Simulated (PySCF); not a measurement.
# The cost of calculations on C7H10N

C7H10N (SMILES CCCc1cc[n-]c1) has 18 atoms, and is taken here with a charge of −1 and with spin multiplicity 1. A TDDFT calculation at the PBE0/def2-SVPD level (240 basis functions) needed 30 s in PySCF, on 1 thread of an Intel Xeon 6975P-C (Granite Rapids).

Neighbour distances: C–N 1.35 Å, C–C 1.38 to 1.54 Å, C–H 1.08 to 1.10 Å. TDDFT calculations with polarisability, run with PySCF 2.14.0 (with in-house routines). Settings: density fitting. Hardware for each run: 1 thread of an Intel Xeon 6975P-C (Granite Rapids).

| Method | Basis | Lowest singlet excitation (eV) | HOMO–LUMO gap (eV) | Wall time | Notes |
| --- | --- | --- | --- | --- | --- |
| PBE0 | def2-SVPD (240 functions) | 3.64 | 4.41 | 30 s | 6 singlets and 2 triplets |
| mPW1PW91 | IGLO-II (236 functions) | 4.51 | 5.34 | 26 s | 1 singlet and 2 triplets |

No cost ratio is given, since the runs differ in settings.

Times are wall-clock times, each measured once on a host shared with other jobs, which makes it rough. Results belong to these settings; their convergence is not shown here.
